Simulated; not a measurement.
# What r²SCAN and CCSD(T) cost for InAlNH2F

InAlNH2F (SMILES [F][AlH][NH][In]) has 6 atoms, and is taken here as neutral and with spin multiplicity 1. A run at the CCSD(T)/def2-TZVP level (161 basis functions) finished in 34 s, on 2 threads of an Intel Xeon Platinum 8259CL (Cascade Lake). Every run below took under a minute.

Neighbour distances include: In–N 2.13 Å, Al–F 1.68 Å, Al–N 1.76 Å, Al–H 1.58 Å. Single points, run with an electronic-structure code. Settings: core potential. Each run used 2 threads of an Intel Xeon Platinum 8259CL (Cascade Lake).
- PBE0 (def2-TZVPD, 194 functions; also forces): 7.2 s; energy −588.30235 hartree, HOMO–LUMO gap 5.07 eV, dipole 2.48 D
- CCSD(T) (def2-TZVP, 161 functions; 11 frozen orbitals): 34 s; energy −587.23539 hartree, correlation energy −0.83608 hartree

No cost ratio is given, since the runs differ in settings.

Another geometry was used too. Neighbour distances include: In–N 2.16 Å, Al–F 1.66 Å, Al–N 1.77 Å, Al–H 1.52 Å. Single point, computed with an electronic-structure code. Settings: def2-SVP (82 functions); no search from other starts; core potential. r²SCAN-D4 took 1.2 s on 2 threads of an Intel Xeon Platinum 8259CL (Cascade Lake). Result: energy −588.25803 hartree, HOMO–LUMO gap 3.83 eV.

The CCSD(T)/def2-TZVP run was launched with `dft run input.yaml --threads 2 --pin off --max-ram 4350MiB --events-out events.jsonl --progress --plain --runs-dir runs`.

Times are wall-clock times, each measured once on a host shared with other jobs, which makes it rough. The program was a development build of December 2026, and later builds may differ in speed. Unless noted, its times include a search for a lower state from other starts. Results belong to these settings; their convergence is not shown here.
